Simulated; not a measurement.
# What PBE and CCSD(T) cost for LiAlSiH4S

LiAlSiH4S has 8 atoms, and is taken here as neutral and with spin multiplicity 1. A run at the CCSD(T)/def2-TZVPP level (201 basis functions) finished in 41 s, on 2 threads of an Arm Neoverse V2. Every run below took under a minute.

Neighbour distances include: Al–S 2.11 Å, Al–Si 2.50 Å, Li–S 2.20 Å, Li–Si 2.81 Å. Single points, run with an electronic-structure code. Settings: def2-TZVPP (201 functions). Hardware for each run: 2 threads of an Arm Neoverse V2.
- PBE-D4: 2.3 s; energy −939.67362 hartree
- r²SCAN-D4: 5.5 s; energy −940.07222 hartree
- B3LYP-D4: 3.0 s; energy −940.24082 hartree
- PBE0-D4: 3.1 s; energy −939.76514 hartree, HOMO–LUMO gap 5.20 eV
- ωB97M-V: 12 s; energy −940.07668 hartree
- CCSD(T) (15 frozen orbitals): 41 s; energy −938.77858 hartree, correlation energy −0.49762 hartree

On like hardware and at like settings, r²SCAN-D4 took about 2.4 times as long as PBE-D4, ωB97M-V about 5.0 times and CCSD(T) about 18 times.

The CCSD(T) run was launched with `dft run in.yaml --threads 2 --pin off --events-out ev --progress --plain --max-ram 4352MiB`.

Each time is the wall time of a single run on a host shared with other jobs, which makes it rough. The times of the program are those of a development build of December 2026. Unless noted, its times include a search for a lower state from other starts. Results belong to these settings; their convergence is not shown here.
